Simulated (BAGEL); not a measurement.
# What HF and B3LYP cost for GeBrF2

GeBrF2 has 4 atoms, and is taken here with a charge of −1 and with spin multiplicity 1. A run at the B3LYP/aug-cc-pVDZ level (118 basis functions) finished in 17 s in BAGEL, on 1 thread of an Arm Neoverse V2.

Neighbour distances: Ge–Br 2.30 Å, Ge–F 1.73 Å. Single points, computed with BAGEL 1.2.2. Settings: aug-cc-pVDZ (118 functions); density fitting with qzvpp-jkfit. Each run used 1 thread of an Arm Neoverse V2.

| Method | Energy (hartree) | HOMO–LUMO gap (eV) | Wall time |
| --- | --- | --- | --- |
| HF | −4846.79439 | 7.53 | 4.8 s |
| B3LYP | −4851.08032 | 4.15 | 17 s |
| PBE0 | −4850.25748 | 4.44 | 17 s |

At the same numerical settings on the same kind of machine, PBE0 took about 3.5 times as long as HF.

The B3LYP run was launched with `BAGEL_NUM_THREADS=1 BAGEL job.json > job.out`.

Times are wall-clock times, each measured once on a host shared with other jobs, which makes it rough. The results hold for the settings shown, and need not be converged.
